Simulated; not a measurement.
# Timings for C4H3Li: HF and r²SCAN

C4H3Li has 8 atoms, and is taken here as neutral and with spin multiplicity 1. A run at the r²SCAN-D4/def2-SVP level (80 basis functions) needed 2.8 s, on 2 threads of an Intel Xeon at 2.5 GHz (Skylake/Cascade Lake).

Neighbour distances: C–C 1.21 to 1.42 Å, Li–C 1.90 to 2.32 Å, C–H 1.05 to 1.09 Å. Single points, run with an electronic-structure code. Hardware for each run: 2 threads of an Intel Xeon at 2.5 GHz (Skylake/Cascade Lake).

| Method | Basis | Energy (hartree) | Wall time | Notes |
| --- | --- | --- | --- | --- |
| r²SCAN-D4 | def2-SVP (80 functions) | −161.41321 | 2.8 s | no search from other starts |
| HF | STO-3G (28 functions) | −158.52667 | 0.56 s |  |

No cost ratio is given, since the runs differ in settings.

The r²SCAN-D4/def2-SVP run was launched with `dft run input.yaml --threads 2 --pin off --max-ram 4350MiB --events-out events.jsonl --progress --plain --runs-dir runs`.

Times are wall-clock times, each measured once on a host shared with other jobs, which makes it rough. The times of the program are those of a development build of December 2026. Unless noted, its times include a search for a lower state from other starts. Results belong to these settings; their convergence is not shown here.
